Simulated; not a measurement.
# Timings for C3H3NSSe: r²SCAN, CCSD(T) and more

C3H3NSSe (SMILES [SeH]c1ccns1) has 9 atoms, and is taken here as neutral and with spin multiplicity 1. A run at the CCSD(T)/def2-SVP level (121 basis functions) finished in 27 s, on 2 threads of an Intel Xeon at 2.7 GHz.

Neighbour distances include: C–Se 1.90 Å, N–S 1.67 Å, C–S 1.73 Å, C–N 1.32 Å. Single points, computed with an electronic-structure code. Each one ran with 2 threads of an Intel Xeon at 2.7 GHz.
- MP2 (def2-TZVPP, 256 functions; 18 frozen orbitals): 14 s; energy −2968.33471 hartree, correlation energy −1.12303 hartree
- CCSD(T) (def2-SVP, 121 functions; 18 frozen orbitals): 27 s; energy −2967.56316 hartree, correlation energy −0.98851 hartree

No ratio is drawn from the two times, since the runs differ in settings.

Another geometry was used too. Neighbour distances include: C–Se 1.89 Å, N–S 1.63 Å, C–S 1.73 Å, C–N 1.31 Å. Single point, run with an electronic-structure code. Settings: def2-SVP (121 functions); no search from other starts. r²SCAN-D4 took 2.7 s on 2 threads of an Intel Xeon at 2.7 GHz. Result: energy −2969.92425 hartree.

The CCSD(T)/def2-SVP run was launched with `dft run input.yaml --threads 2 --pin off --max-ram 4350MiB --events-out events.jsonl --progress --plain --runs-dir runs`.

Each time is the wall time of a single run on a host shared with other jobs, which makes it rough. The program was a development build of December 2026, and later builds may differ in speed. Unless noted, its times include a search for a lower state from other starts. Results belong to these settings; their convergence is not shown here.
